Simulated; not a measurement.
How long does CCSD(T) take for C2H6O3?

C2H6O3 (SMILES CC(O)(O)O) has 11 atoms, and is taken here as neutral and with spin multiplicity 1. A run at the CCSD(T)/def2-TZVPP level (239 basis functions) finished in 41 s, on 4 threads of an AMD EPYC 9R45 (Zen 5).

Neighbour distances: C–O 1.39 to 1.40 Å, C–C 1.52 Å, O–H 0.96 Å, C–H 1.09 Å. Single points, computed with an electronic-structure code. Hardware for each run: 4 threads of an AMD EPYC 9R45 (Zen 5).

Method     Basis                       Energy (hartree)  Correlation energy (hartree)  HOMO–LUMO gap (eV)  Dipole (D)  Wall time  Notes
PBE-D4     def2-TZVPP (239 functions)  −305.30387        –                             6.34                1.53        0.90 s     also forces
r²SCAN-D4  def2-TZVPP (239 functions)  −305.48587        –                             7.50                1.58        1.4 s      also forces
B3LYP-D4   def2-TZVPP (239 functions)  −305.65359        –                             8.35                1.62        1.4 s      also forces
PBE0-D4    def2-TZVPP (239 functions)  −305.31309        –                             9.01                –           0.95 s
ωB97X-V    def2-TZVPP (239 functions)  −305.54378        –                             13.43               –           2.2 s
B2PLYP     def2-TZVPP (239 functions)  −305.42218        –                             –                   –           1.8 s      5 frozen orbitals
MP2        def2-QZVPP (465 functions)  −305.12261        −1.14675                      –                   –           7.5 s      5 frozen orbitals
CCSD(T)    def2-TZVPP (239 functions)  −305.09060        −1.12883                      –                   –           41 s       5 frozen orbitals

At the same numerical settings on the same kind of machine, B2PLYP/def2-TZVPP took about 0.80 times as long as ωB97X-V/def2-TZVPP, and CCSD(T)/def2-TZVPP about 19 times. A ratio under one can come from fewer iterations or a quieter host. No ratio to ωB97X-V/def2-TZVPP is drawn for MP2/def2-QZVPP, since the runs differ in settings.

The CCSD(T)/def2-TZVPP run was launched with:
    dft run in.yaml --threads 4 --pin off --events-out ev --progress --plain --max-ram 10444MiB

Times are wall-clock times, each measured once on a shared host, where other jobs can slow it. The times of the program are those of a development build of December 2026. Unless noted, its times include a search for a lower state from other starts. Results belong to these settings; their convergence is not shown here.
